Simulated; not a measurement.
# How long does CCSD(T) take for BNH2Se?

BNH2Se has 5 atoms, and is taken here as neutral and with spin multiplicity 1. A run at the CCSD(T)/def2-TZVPP level (138 basis functions) needed 29 s, on 2 threads of an Arm Neoverse V1. Every run below took under a minute.

Neighbour distances: B–Se 1.92 Å, B–N 1.25 Å, Se–H 1.48 Å. Single points, computed with an electronic-structure code. Settings: def2-TZVPP (138 functions). Hardware for each run: 2 threads of an Arm Neoverse V1.
- PBE-D4: 1.6 s; energy −2481.81899 hartree
- r²SCAN-D4: 3.6 s; energy −2482.21560 hartree
- B3LYP-D4: 3.2 s; energy −2482.32114 hartree
- PBE0-D4: 3.2 s; energy −2481.88801 hartree, HOMO–LUMO gap 4.46 eV
- ωB97M-V: 8.0 s; energy −2482.10302 hartree
- CCSD(T) (11 frozen orbitals): 29 s; energy −2480.66917 hartree, correlation energy −0.63513 hartree

On like hardware and at like settings, r²SCAN-D4 took about 2.3 times as long as PBE-D4, ωB97M-V about 5.0 times and CCSD(T) about 18 times.

The CCSD(T) run was launched with `dft run in.yaml --threads 2 --pin off --events-out ev --progress --plain --max-ram 4352MiB`.

Each time is the wall time of a single run on a host shared with other jobs, which makes it rough. The times of the program are those of a development build of December 2026. Unless noted, its times include a search for a lower state from other starts. Results belong to these settings; their convergence is not shown here.
